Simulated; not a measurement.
# How long does PBE0 take for BSi2H2OCl?

BSi2H2OCl (SMILES Cl[Si]12[BH2-][Si]1=[O+]2) has 7 atoms, and is taken here as neutral and with spin multiplicity 3, which need not be its ground state. A run at the PBE0/def2-TZVPD level (227 basis functions) needed 36 s, on 1 thread of an Arm Neoverse V1. Every run below took under a minute.

Neighbour distances include: Si–Cl 2.09 Å, Si–Si 2.46 Å, Si–O 1.70 to 1.72 Å, B–Si 1.99 to 2.12 Å. Single point, computed with an electronic-structure code. Settings: def2-TZVPD (227 functions); unrestricted. PBE0 took 36 s on 1 thread of an Arm Neoverse V1. Result: energy −1140.02547 hartree.

Another geometry was used too. Neighbour distances include: Si–Cl 2.07 Å, Si–Si 2.44 Å, Si–O 1.71 Å, B–Si 1.95 to 2.07 Å. Single point, computed with an electronic-structure code. Settings: def2-SVP (92 functions); unrestricted; no search from other starts. r²SCAN-D4 took 8.1 s on 1 thread of an Arm Neoverse V1. Result: energy −1139.91076 hartree.

The PBE0/def2-TZVPD run was launched with `dft run input.yaml --threads 1 --pin off --max-ram 2610MiB --events-out events.jsonl --progress --plain --runs-dir runs`.

Each time is the wall time of a single run on a shared host, where other jobs can slow it. The times of the program are those of a development build of December 2026. Unless noted, its times include a search for a lower state from other starts. Results belong to these settings; their convergence is not shown here.
